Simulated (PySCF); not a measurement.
# C7H11N: results and run times by method

C7H11N (SMILES CN=CC1C2CCC12) has 19 atoms, and is taken here as neutral and with spin multiplicity 1. An NMR calculation at the PBE0/pcSseg-1 level (191 basis functions) needed 33 s in PySCF, on 1 thread of an Arm Neoverse V1.

Neighbour distances: C–N 1.26 to 1.43 Å, C–C 1.46 to 1.54 Å, C–H 1.08 to 1.10 Å. NMR calculations with field gradients, computed with PySCF 2.14.0 (with in-house routines). Settings: pcSseg-1 (191 functions); density fitting. Each one ran with 1 thread of an Arm Neoverse V1.

| Method | Mean C shielding (ppm) | Mean H shielding (ppm) | HOMO–LUMO gap (eV) | Wall time |
| --- | --- | --- | --- | --- |
| PBE0 | 136.3 | 28.98 | 7.20 | 33 s |
| mPW1PW91 | 135.5 | 29.03 | 7.22 | 32 s |

No ratio is drawn from the two times, since the runs differ in settings.

Times are wall-clock times, each measured once on a shared host, where other jobs can slow it. The results hold for the settings shown, and need not be converged.
